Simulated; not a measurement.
GeSiH6O2 at 2 levels of theory: results, times and hardware

GeSiH6O2 (SMILES [OH][GeH]([OH])[SiH3]) has 10 atoms, and is taken here as neutral and with spin multiplicity 3, which need not be its ground state. A run at the RPA@HF/cc-pVTZ-DK level (221 basis functions) finished in 62 s, on 4 threads of an Intel Xeon Platinum 8488C (Sapphire Rapids).

Neighbour distances include: Ge–Si 2.40 Å, Ge–O 1.78 Å, Ge–H 1.53 Å, Si–H 1.49 Å. Single point, computed with an electronic-structure code. Settings: cc-pVTZ-DK (221 functions); unrestricted. RPA@HF (no frozen orbitals) took 62 s on 4 threads of an Intel Xeon Platinum 8488C (Sapphire Rapids). Result: energy −2541.00167 hartree, correlation energy −1.14582 hartree.

Another geometry was used too. Neighbour distances include: Ge–Si 2.35 Å, Ge–O 1.77 Å, Ge–H 1.53 Å, Si–H 1.46 to 1.47 Å. Single point, run with an electronic-structure code. Settings: def2-SVP (108 functions); unrestricted; no search from other starts. r²SCAN-D4 took 5.1 s on 2 threads of an Arm Neoverse V2. Result: energy −2519.79194 hartree.

The RPA@HF/cc-pVTZ-DK run was launched with:
    dft run in.yaml --threads 4 --pin off --events-out ev --progress --plain --max-ram 10444MiB

Times are wall-clock times, each measured once on a host shared with other jobs, which makes it rough. The program was a development build of December 2026, and later builds may differ in speed. Unless noted, its times include a search for a lower state from other starts. The results hold for the settings shown, and need not be converged.
